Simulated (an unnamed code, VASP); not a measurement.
Ba2CaMoO6: results and run times by method

The system is a crystal of composition Ba2CaMoO6. A run at the HSE06 level (10 atoms, 4×4×4 k mesh) needed 47 s in the unnamed code, on one NVIDIA H100 GPU and 2 threads of an AMD EPYC 7R13 (Zen 3).

Cell: 10 atoms, space group Fm-3m, edges of 5.933 Å, angles of 60°, 14.77 Å³ per atom. Single points with forces and stress, run with the unnamed code. Settings: no spin polarisation.

Method   Basis        k mesh  Gap (eV)  Pressure (GPa)  Largest force (eV/Å)  Wall time  Hardware                                            Notes
PBE      PAW, 420 eV  6×6×6   2.18      3.0             0.252                 6.8 s      2 threads, AMD EPYC 7R13 (Zen 3)                    also bands on a path and fields on a grid
r²SCAN   PAW, 500 eV  4×4×4   2.50      0.0             0.002                 5.0 s      2 threads, Arm Neoverse V2
HSE06    PAW, 420 eV  4×4×4   3.46      −1.8            0.459                 47 s       1 × NVIDIA H100 + 2 threads, AMD EPYC 7R13 (Zen 3)  also bands on a path
LC-ωPBE  PAW, 420 eV  4×4×4   8.77      −3.6            0.827                 32 s       1 × NVIDIA H100 + 2 threads, AMD EPYC 7R13 (Zen 3)  also fields on a grid
PBE0     PAW, 420 eV  4×4×4   4.21      −1.9            0.458                 46 s       1 × NVIDIA H100 + 2 threads, AMD EPYC 7R13 (Zen 3)  also bands on a path and fields on a grid

No ratio to PBE is drawn for the higher levels, since the runs differ in hardware and settings.

Starting cell: 10 atoms, space group Fm-3m, edges of 5.926 Å, angles of 60°, 14.71 Å³ per atom. Relaxations of cell and atoms, run with VASP 6.6.1. Settings: plane waves to 600 eV with PAW (Ba_sv, Ca_sv, Mo_sv, O); a 6×6×6 k mesh; no spin polarisation. Each one ran with 1 MPI rank on an AMD EPYC (Zen 5).

Method  Relaxed volume (Å³/atom)  Gap (eV)
PBEsol  14.61                     2.10
r²SCAN  14.91                     2.47

The cell relaxes to 14.91 Å³ per atom with r²SCAN, against 14.61 with PBEsol.

Each step of the r²SCAN (VASP) run was launched with:
    mpirun -np 1 vasp_std > vasp.out

Times are wall-clock times, each measured once on a host shared with other jobs, which makes it rough. Other jobs may have used the GPU too. The times of the unnamed code are those of a development build of December 2026. Gaps are read on the k mesh, which can miss the band edges. Results belong to these settings; their convergence is not shown here.
